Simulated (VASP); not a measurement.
# TiWGe4 at 2 levels of theory: results, times and hardware

The system is a crystal of composition TiWGe4. A run at the r²SCAN level (12 atoms, 10×10×2 k mesh) took 56 min in VASP, with 1 MPI rank on an AMD EPYC (Zen 5).

Cell: 12 atoms, space group P4/nmm, edges of 3.346, 3.346 and 16.962 Å, angles of 90°, 15.82 Å³ per atom. Single points with forces and stress, run with VASP 6.6.1. Settings: a 10×10×2 k mesh; no spin polarisation. Each run used 1 MPI rank on an AMD EPYC (Zen 5).

| Method | Basis | Gap (eV) | Pressure (GPa) | Largest force (eV/Å) | Wall time |
| --- | --- | --- | --- | --- | --- |
| PBE | PAW (Ge_d, Ti_sv, W_sv), 500 eV | none | 0.0 | 0.012 | 12 min |
| r²SCAN | PAW (Ge_d, Ti_sv, W_sv), 550 eV | none | −3.4 | 0.115 | 56 min |

No cost ratio is given, since the runs differ in settings. The time of r²SCAN includes a first step with PBE, which took 15 min.

Each step of the r²SCAN run was launched with `mpirun -np 1 vasp_std > vasp.out`.

Each time is the wall time of a single run on a shared host, where other jobs can slow it. Results belong to these settings; their convergence is not shown here.
